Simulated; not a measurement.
# Timings for Hf2Si: PBE, RPA@PBE and more

Hf2Si has 3 atoms, and is taken here as neutral and with spin multiplicity 3, which need not be its ground state. A run at the RPA@PBE/def2-TZVP level (117 basis functions) finished in 6.5 s, on 2 threads of an Arm Neoverse V2, building on an earlier run. Every run below took under five minutes.

Neighbour distances: Hf–Hf 2.59 Å, Hf–Si 2.49 Å. Single points, run with an electronic-structure code. Settings: def2-TZVP (117 functions); unrestricted; no search from other starts; core potential; started from an earlier run. Each one ran with 2 threads of an Arm Neoverse V2.

| Method | Energy (hartree) | Correlation energy (hartree) | Wall time | Notes |
| --- | --- | --- | --- | --- |
| LDA | −383.99846 | – | 1.9 s |  |
| PBE-D4 | −385.26829 | – | 4.0 s |  |
| r²SCAN-D4 | −385.35807 | – | 14 s |  |
| HSE06-D4 | −385.19475 | – | 5.5 s |  |
| ωB97M-V | −385.13666 | – | 63 s |  |
| ωB97X-V | −385.18934 | – | 55 s |  |
| MP2 | −384.29841 | −0.63619 | 2.9 s | 5 frozen orbitals |
| RPA@PBE | −384.62581 | −1.02867 | 6.5 s | 5 frozen orbitals |

No ratio to PBE-D4 is drawn for the higher levels, because of a start from an earlier run. ⟨S²⟩ of the unrestricted determinant reaches 3.22, against 2.00 for a pure spin state.

The RPA@PBE run was launched with `dft run in.yaml --threads 2 --pin off --events-out ev --progress --plain --max-ram 4352MiB`.

Times are wall-clock times, each measured once on a host shared with other jobs, which makes it rough. The times of the program are those of a development build of December 2026. Results belong to these settings; their convergence is not shown here.
